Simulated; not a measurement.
# Ba8Zr3Sn5O24: results and run times by method

The system is a periodic cell of composition Ba8Zr3Sn5O24. A run at the r²SCAN level (40 atoms, 1×1×1 shifted k mesh) needed 17 s, on 7 threads of an Arm Neoverse V2.

Starting cell: 40 atoms, edges of 8.289 Å, angles of 90°, 14.24 Å³ per atom. Relaxation of the atoms and part of the cell, computed with an electronic-structure code. Further output: populations. Settings: plane waves to 420 eV with PAW; a 1×1×1 shifted k mesh; no spin polarisation; symmetry off. PBEsol took 32 s on 7 threads of an Arm Neoverse V2. Result: relaxed volume 14.22 Å³/atom, gap 3.91 eV.

Another cell: 40 atoms, edges of 8.285 Å, angles of 90°, 14.22 Å³ per atom. Single point with forces, populations and analysis of states, computed with an electronic-structure code. Settings: plane waves to 500 eV with PAW; a 1×1×1 shifted k mesh; no spin polarisation; symmetry off. r²SCAN took 17 s on 7 threads of an Arm Neoverse V2. Result: gap 4.65 eV, largest force 0.237 eV/Å.

The r²SCAN run was launched with `dft run in.yaml --threads 7 --pin off --max-ram 13300MiB --runs-dir r --events-out ev --progress --plain`.

Each time is the wall time of a single run on a shared host, where other jobs can slow it. The program was a development build of December 2026, and later builds may differ in speed. Gaps are read on the k mesh, which can miss the band edges. The 1×1×1 mesh is coarse, and a denser one would cost more. The results hold for the settings shown, and need not be converged.
